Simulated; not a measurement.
# The cost of calculations on LiHI

LiHI has 3 atoms, and is taken here with a charge of +1 and with spin multiplicity 1. A run at the CCSD(T)/def2-TZVPD level finished in 19 s, on 1 thread of an Intel Xeon Platinum 8488C (Sapphire Rapids). Every run below took under a minute.

No bond of normal length joins Li, H and I, which come within 2.14 Å. Single point with forces, run with an electronic-structure code. Settings: def2-TZVPD; core potential. CCSD(T) took 19 s on 1 thread of an Intel Xeon Platinum 8488C (Sapphire Rapids). Result: energy −304.92983 hartree, correlation energy −0.54871 hartree.

Another geometry was used too. No bond of normal length joins Li, H and I, which come within 2.62 Å. Single point with forces, run with an electronic-structure code. Settings: def2-TZVPD; core potential. PBE0-D4 took 1.8 s on 1 thread of an Arm Neoverse V2. Result: energy −305.46893 hartree.

The CCSD(T) run was launched with `dft run input.yaml --threads 1 --pin off --max-ram 2560MiB --backend cpu --events-out ev --progress --plain --runs-dir out`.

Each time is the wall time of a single run on a host shared with other jobs, which makes it rough. The program was a development build of December 2026, and later builds may differ in speed. Unless noted, its times include a search for a lower state from other starts. Results belong to these settings; their convergence is not shown here.
